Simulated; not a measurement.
# CH3AlOSi at 2 levels of theory: results, times and hardware

CH3AlOSi has 7 atoms, and is taken here as neutral and with spin multiplicity 1. A run at the r²SCAN-D4/def2-SVP level (79 basis functions) took 1.3 s, on 2 threads of an Arm Neoverse V1. Every run below took under ten seconds.

Neighbour distances include: Al–Si 2.48 Å, Al–O 1.57 Å, Si–C 1.76 Å, Al–H 1.55 Å. Single points, run with an electronic-structure code. Each one ran with 2 threads of an Arm Neoverse V1.
- r²SCAN-D4 (def2-SVP, 79 functions; no search from other starts): 1.3 s; energy −646.57250 hartree
- HF (STO-3G, 31 functions): 0.14 s; energy −637.37338 hartree

No ratio is drawn from the two times, since the runs differ in settings.

The r²SCAN-D4/def2-SVP run was launched with `dft run input.yaml --threads 2 --pin off --max-ram 4350MiB --events-out events.jsonl --progress --plain --runs-dir runs`.

Each time is the wall time of a single run on a shared host, where other jobs can slow it. The program was a development build of December 2026, and later builds may differ in speed. Unless noted, its times include a search for a lower state from other starts. Results belong to these settings; their convergence is not shown here.
